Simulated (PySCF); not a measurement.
# Timings for B2H2OClF: LC-ωPBE and PBE0

B2H2OClF (SMILES FBOBCl) has 7 atoms, and is taken here as neutral and with spin multiplicity 1. An NMR calculation at the PBE0/pcSseg-1 level (102 basis functions) finished in 17 s in PySCF, on 1 thread of an Intel Xeon at 2.5 GHz. Every run below took under a minute.

Neighbour distances: B–Cl 1.72 Å, B–F 1.33 Å, B–O 1.31 Å, B–H 1.17 Å. NMR calculations, computed with PySCF 2.14.0 (with in-house routines). Settings: density fitting. Each run used 1 thread of an Intel Xeon at 2.5 GHz.
- LC-ωPBE (6-31++G**, 106 functions): 23 s; mean H shielding 26.88 ppm, HOMO–LUMO gap 13.37 eV
- PBE0 (pcSseg-1, 102 functions; also field gradients): 17 s; mean H shielding 26.85 ppm, HOMO–LUMO gap 8.55 eV

No cost ratio is given, since the runs differ in settings.

Each time is the wall time of a single run on a host shared with other jobs, which makes it rough. Results belong to these settings; their convergence is not shown here.
